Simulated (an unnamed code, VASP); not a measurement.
InSbH6 at 2 levels of theory: results, times and hardware

The system is a periodic cell of composition InSbH6. A relaxation of cell and atoms at the r²SCAN+rVV10 level (8 atoms, 6×6×6 k mesh) needed 27 s in the unnamed code, on 4 threads of an Arm Neoverse V1.

Starting cell: 8 atoms, edges of 5.548 Å, angles of 59.8°, 15.02 Å³ per atom. Relaxation of cell and atoms, computed with the unnamed code. Settings: plane waves to 500 eV with PAW; a 6×6×6 k mesh; no spin polarisation. r²SCAN+rVV10 took 27 s on 4 threads of an Arm Neoverse V1. Result: relaxed volume 14.94 Å³/atom, no gap.

The cell is the same as at the start above. Single point with forces and stress, computed with VASP 6.6.1. Settings: plane waves to 500 eV with PAW (H, In_d, Sb); a 6×6×6 k mesh; no spin polarisation; PBEsol. Result: no gap, pressure 0.1 GPa, largest force 0.029 eV/Å.

The r²SCAN+rVV10 run was launched with:
    dft run input.yaml --threads 4 --pin off --max-ram 4608MiB --backend cpu --events-out ev --progress --plain --runs-dir out

Times are wall-clock times, each measured once on a host shared with other jobs, which makes it rough. The times of the unnamed code are those of a development build of December 2026. Results belong to these settings; their convergence is not shown here.
